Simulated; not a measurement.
HfH2O2Br2 at 2 levels of theory: results, times and hardware

HfH2O2Br2 has 7 atoms, and is taken here as neutral and with spin multiplicity 3, which need not be its ground state. A run at the MP2/def2-SVP level (134 basis functions) finished in 84 s, on 4 threads of an Arm Neoverse V2. Every run below took under five minutes.

Neighbour distances: Hf–Br 2.51 Å, Hf–O 1.90 Å, O–H 0.96 Å. Single point, run with an electronic-structure code. Settings: def2-TZVPD (255 functions); unrestricted; core potential. PBE0 took 2.2 min on 2 threads of an Arm Neoverse V1. Result: energy −5347.38647 hartree.

Another geometry was used too. Neighbour distances: Hf–Br 2.51 Å, Hf–O 1.89 Å, O–H 0.95 Å. Single point with forces, run with an electronic-structure code. Settings: def2-SVP (134 functions); unrestricted; core potential. MP2 (20 frozen orbitals) took 84 s on 4 threads of an Arm Neoverse V2. Result: energy −5343.56784 hartree, correlation energy −1.02839 hartree.

The MP2/def2-SVP run was launched with:
    dft run in.yaml --threads 4 --pin off --events-out ev --progress --plain --max-ram 11315MiB

Each time is the wall time of a single run on a host shared with other jobs, which makes it rough. The program was a development build of December 2026, and later builds may differ in speed. Unless noted, its times include a search for a lower state from other starts. Results belong to these settings; their convergence is not shown here.
